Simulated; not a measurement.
# Mg4 at 11 levels of theory: results, times and hardware

Mg4 has 4 atoms, and is taken here with a charge of +1 and with spin multiplicity 4, which need not be its ground state. A run at the CCSD(T)/def2-TZVPP level (128 basis functions) needed 99 s, on 4 threads of an Arm Neoverse V1, building on an earlier run.

Neighbour distances: Mg–Mg 2.77 to 3.07 Å. Single points, run with an electronic-structure code. Settings: unrestricted; started from an earlier run. Hardware for each run: 4 threads of an Arm Neoverse V1.

| Method | Basis | Energy (hartree) | Correlation energy (hartree) | Wall time | Notes |
| --- | --- | --- | --- | --- | --- |
| BLYP | def2-TZVP (128 functions) | −800.05970 | – | 2.6 s | no search from other starts |
| PBE | def2-TZVP (128 functions) | −799.55528 | – | 1.9 s | no search from other starts |
| r²SCAN | def2-TZVP (128 functions) | −799.93555 | – | 6.0 s | no search from other starts |
| HF | def2-TZVP (128 functions) | −798.19778 | – | 1.3 s | no search from other starts |
| B3LYP | def2-TZVP (128 functions) | −800.11037 | – | 3.1 s | no search from other starts |
| HSE06 | def2-TZVP (128 functions) | −799.60401 | – | 2.7 s | no search from other starts |
| PBE0 | def2-TZVP (128 functions) | −799.62457 | – | 6.5 s |  |
| PBE-QIDH | def2-TZVP (128 functions) | −799.46977 | – | 4.0 s | 4 frozen orbitals; no search from other starts |
| MP2 | def2-TZVP (128 functions) | −798.92868 | −0.73089 | 1.6 s | 4 frozen orbitals; no search from other starts |
| RPA@PBE | def2-TZVP (128 functions) | −799.34026 | −1.17372 | 3.1 s | 4 frozen orbitals; no search from other starts |
| CCSD(T) | def2-TZVPP (128 functions) | −798.98788 | −0.79009 | 99 s | 4 frozen orbitals; no search from other starts |

No ratio to PBE/def2-TZVP is drawn for the higher levels, because of different settings or a start from an earlier run. ⟨S²⟩ of the unrestricted determinant reaches 3.98, against 3.75 for a pure spin state.

The CCSD(T)/def2-TZVPP run was launched with `dft run in.yaml --threads 4 --pin off --events-out ev --progress --plain --max-ram 3916MiB`.

Times are wall-clock times, each measured once on a host shared with other jobs, which makes it rough. The program was a development build of December 2026, and later builds may differ in speed. Unless noted, its times include a search for a lower state from other starts. The results hold for the settings shown, and need not be converged.
